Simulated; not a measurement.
# Timings for CH3Al2: PBE, CCSD(T) and more

CH3Al2 has 6 atoms, and is taken here as neutral and with spin multiplicity 2. A run at the CCSD(T)/def2-TZVPP level (157 basis functions) finished in 43 s, on 2 threads of an Arm Neoverse V2. Every run below took under a minute.

Neighbour distances: Al–Al 2.54 Å, Al–C 1.84 to 1.86 Å, Al–H 1.58 to 1.82 Å, C–H 1.08 Å. Single points, computed with an electronic-structure code. Settings: def2-TZVPP (157 functions); unrestricted. Each one ran with 2 threads of an Arm Neoverse V2.
- PBE-D4: 3.4 s; energy −524.39059 hartree
- r²SCAN-D4: 8.0 s; energy −524.63819 hartree
- B3LYP-D4: 4.6 s; energy −524.76661 hartree
- PBE0-D4: 4.8 s; energy −524.43704 hartree
- ωB97M-V: 15 s; energy −524.65210 hartree
- CCSD(T) (11 frozen orbitals): 43 s; energy −523.74661 hartree, correlation energy −0.35314 hartree

No ratio to PBE-D4 is drawn for the higher levels, because of different settings or searches for a lower state.

The CCSD(T) run was launched with `dft run in.yaml --threads 2 --pin off --events-out ev --progress --plain --max-ram 4352MiB`.

Each time is the wall time of a single run on a shared host, where other jobs can slow it. The program was a development build of December 2026, and later builds may differ in speed. Unless noted, its times include a search for a lower state from other starts. The results hold for the settings shown, and need not be converged.
